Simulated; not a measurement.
How long does HSE06 take for Cs7Sn8I24?

The system is a supercell of composition Cs7Sn8I24 with a charge of −1 per cell. A run at the HSE06 level (39 atoms, 1×1×1 shifted k mesh) took 25 s, on one NVIDIA GB200 GPU and 8 threads of an Arm Neoverse V2. Every run below took under a minute.

Cell: 39 atoms, edges of 12.314 Å, angles of 90°, 47.88 Å³ per atom. Single point with forces, populations and analysis of states, computed with an electronic-structure code. Settings: plane waves to 420 eV with PAW; a 1×1×1 shifted k mesh; no spin polarisation; symmetry off. HSE06 took 25 s on one NVIDIA GB200 GPU and 8 threads of an Arm Neoverse V2. Result: gap 2.76 eV, largest force 0.036 eV/Å.

Starting cell: 39 atoms, edges of 12.314 Å, angles of 90°, 47.88 Å³ per atom. Its atoms' positions may differ from those above. Relaxation of the atoms, computed with an electronic-structure code. Further output: populations. Settings: plane waves to 420 eV with PAW; a 1×1×1 shifted k mesh; no spin polarisation; symmetry off. PBEsol took 5.1 s on one NVIDIA GB200 GPU and 8 threads of an Arm Neoverse V2. Result: gap 2.17 eV.

The HSE06 run was launched with:
    dft run in.yaml --threads 8 --pin off --max-ram 118750MiB --runs-dir r --events-out ev --progress --plain --backend cuda --devices 0, --max-vram 170GiB

Each time is the wall time of a single run on a shared host, where other jobs can slow it. Other jobs may have used the GPU too. The times of the program are those of a development build of December 2026. Gaps lie between the cell's highest filled and lowest empty level on the k mesh. Results belong to these settings; their convergence is not shown here.
